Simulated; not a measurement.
# How long does r²SCAN take for NiAgO2?

The system is a crystal of composition NiAgO2. A relaxation of cell and atoms at the r²SCAN level (8 atoms, 6×6×2 k mesh) finished in 2.5 min, on 2 threads of an Intel Xeon at 2.5 GHz (Skylake/Cascade Lake). Every run below took under five minutes.

Starting cell: 8 atoms, space group P6_3/mmc, edges of 2.999, 2.999 and 12.315 Å, angles of 90°, 90° and 120°, 11.99 Å³ per atom. Relaxations of cell and atoms, run with an electronic-structure code.
- PBE (plane waves to 420 eV with PAW; 12×12×4 mesh; no spin polarisation): 68 s on 2 threads of an Arm Neoverse V2; relaxed volume 11.64 Å³/atom, no gap
- PBEsol (plane waves to 420 eV with PAW; 6×6×2 mesh; spin-polarised; also populations): 52 s on 2 threads of an Arm Neoverse V1; relaxed volume 11.11 Å³/atom, no gap, net moment 1.72 μB
- r²SCAN (plane waves to 500 eV with PAW; 6×6×2 mesh; spin-polarised; also populations): 2.5 min on 2 threads of an Intel Xeon at 2.5 GHz (Skylake/Cascade Lake); relaxed volume 11.31 Å³/atom, no gap, net moment 2.00 μB

No ratio to PBE is drawn for r²SCAN, since the runs differ in hardware and settings.

The r²SCAN run was launched with `dft run input.yaml --threads 2 --pin off --max-ram 5120MiB --backend cpu --events-out ev --progress --plain --runs-dir out`.

Times are wall-clock times, each measured once on a host shared with other jobs, which makes it rough. The times of the program are those of a development build of December 2026. With spin, its times can include a search for a lower state. Some runs may not have reached the lowest state. Results belong to these settings; their convergence is not shown here.
